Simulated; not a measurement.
# Nb3Rh: results and run times by method

The system is a crystal of composition Nb3Rh. A relaxation of cell and atoms at the r²SCAN level (8 atoms, 8×8×8 k mesh) needed 3.7 min, on 1 thread of an Arm Neoverse V1.

Starting cell: 8 atoms, space group Pm-3n, edges of 5.171 Å, angles of 90°, 17.29 Å³ per atom. Relaxations of cell and atoms, run with an electronic-structure code. Settings: an 8×8×8 k mesh; no spin polarisation.
- PBE (plane waves to 420 eV with PAW): 4.4 min on 1 thread of an Intel Xeon at 2.5 GHz (Skylake/Cascade Lake); relaxed volume 17.23 Å³/atom, no gap
- r²SCAN (plane waves to 500 eV with PAW): 3.7 min on 1 thread of an Arm Neoverse V1; relaxed volume 17.06 Å³/atom, no gap

No cost ratio is given, since the runs differ in hardware and settings. A busy host probably lengthened the run of PBE.

The r²SCAN run was launched with `dft run input.yaml --threads 1 --pin off --max-ram 2560MiB --backend cpu --events-out ev --progress --plain --runs-dir out`.

Each time is the wall time of a single run on a host shared with other jobs, which makes it rough. The program was a development build of December 2026, and later builds may differ in speed. Results belong to these settings; their convergence is not shown here.
